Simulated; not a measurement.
# CHOSi: results and run times by method

CHOSi has 4 atoms, and is taken here as neutral and with spin multiplicity 6, which need not be its ground state. A run at the CCSD(T)/def2-QZVPP level (214 basis functions) took 40 s, on 4 threads of an Arm Neoverse V2. Every run below took under five minutes.

Neighbour distances: Si–O 1.71 Å, C–O 1.29 Å, C–H 1.09 Å. Single points, computed with an electronic-structure code.

| Method | Basis | Energy (hartree) | Correlation energy (hartree) | Dipole (D) | Wall time | Hardware | Notes |
| --- | --- | --- | --- | --- | --- | --- | --- |
| PBE | cc-pVDZ (51 functions) | −402.82293 | – | – | 2.9 s | 1 thread, Arm Neoverse V1 | unrestricted |
| r²SCAN | cc-pVDZ (51 functions) | −403.03014 | – | 1.15 | 3.9 s | 1 thread, Arm Neoverse V1 | unrestricted; also forces |
| HF | cc-pVDZ (51 functions) | −402.02177 | – | – | 0.45 s | 1 thread, Arm Neoverse V1 | unrestricted |
| B3LYP | cc-pVDZ (51 functions) | −403.11105 | – | – | 1.8 s | 1 thread, Arm Neoverse V1 | unrestricted |
| BHLYP | cc-pVDZ (51 functions) | −403.04285 | – | – | 1.9 s | 1 thread, Arm Neoverse V1 | unrestricted |
| CAM-B3LYP | cc-pVDZ (51 functions) | −403.05144 | – | – | 2.1 s | 1 thread, Arm Neoverse V1 | unrestricted |
| B2PLYP | cc-pVDZ (51 functions) | −402.86831 | – | – | 2.2 s | 1 thread, Arm Neoverse V1 | 7 frozen orbitals; unrestricted |
| MP2 | def2-SVP (51 functions) | −402.13105 | −0.29570 | – | 0.75 s | 1 thread, Arm Neoverse V1 | 7 frozen orbitals; unrestricted |
| RPA@PBE | cc-pVDZ (51 functions) | −402.50127 | −0.51274 | – | 5.5 s | 1 thread, Arm Neoverse V1 | 7 frozen orbitals; unrestricted |
| MRCISD+Q(13,11) | cc-pVDZ (51 functions) | −402.34844 | – | – | 49 s | 1 thread, Arm Neoverse V1 | frozen core; restricted open-shell |
| CCSD(T) | cc-pVDZ (51 functions) | −402.35114 | −0.32937 | – | 10 s | 1 thread, Arm Neoverse V1 | 7 frozen orbitals; unrestricted; also forces |
| CCSD(T) | def2-TZVPP (118 functions) | −402.49367 | −0.41594 | – | 13 s | 1 × NVIDIA H100 + 2 threads, AMD EPYC 7R13 (Zen 3) | 7 frozen orbitals; unrestricted |
| CCSD(T) | def2-QZVPP (214 functions) | −402.53723 | −0.44525 | – | 40 s | 4 threads, Arm Neoverse V2 | 7 frozen orbitals; unrestricted |
| CCSDT(Q) | cc-pVDZ (51 functions) | −402.35271 | −0.33094 | – | 73 s | 1 thread, Arm Neoverse V1 | 7 frozen orbitals; unrestricted |
| CCSDTQ | STO-3G (20 functions) | −397.22982 | −0.08892 | – | 25 s | 1 thread, Arm Neoverse V1 | 7 frozen orbitals; unrestricted; no search from other starts |

No ratio to PBE/cc-pVDZ is drawn for the higher levels, because of different hardware or settings or searches for a lower state. CCSDT(Q)/cc-pVDZ lies 1.57 millihartree below CCSD(T)/cc-pVDZ.

The CCSD(T)/def2-QZVPP run was launched with `dft run in.yaml --threads 4 --pin off --events-out ev --progress --plain --max-ram 9574MiB`.

Each time is the wall time of a single run on a host shared with other jobs, which makes it rough. Other jobs may have used the GPU too. The times of the program are those of a development build of December 2026. Unless noted, its times include a search for a lower state from other starts. The results hold for the settings shown, and need not be converged.
